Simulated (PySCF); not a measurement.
# How long does PBE0 take for C5H7F3O?

C5H7F3O (SMILES FC(F)OC1CCC1F) has 16 atoms, and is taken here as neutral and with spin multiplicity 1. An NMR calculation at the PBE0/6-31G* level (140 basis functions) took 22 s in PySCF, on 1 thread of an Arm Neoverse V1. Every run below took under a minute.

Neighbour distances: C–F 1.34 to 1.37 Å, C–O 1.35 to 1.42 Å, C–C 1.53 to 1.54 Å, C–H 1.09 to 1.11 Å. NMR calculations, run with PySCF 2.14.0 (with in-house routines). Settings: density fitting. Hardware for each run: 1 thread of an Arm Neoverse V1.

| Method | Basis | Mean C shielding (ppm) | Mean H shielding (ppm) | HOMO–LUMO gap (eV) | Wall time |
| --- | --- | --- | --- | --- | --- |
| HCTH407 | 3-21G (95 functions) | 141.4 | 29.60 | 7.38 | 9.0 s |
| PBE0 | 6-31G* (140 functions) | 131.1 | 28.87 | 9.87 | 22 s |

No cost ratio is given, since the runs differ in settings.

Each time is the wall time of a single run on a host shared with other jobs, which makes it rough. Results belong to these settings; their convergence is not shown here.
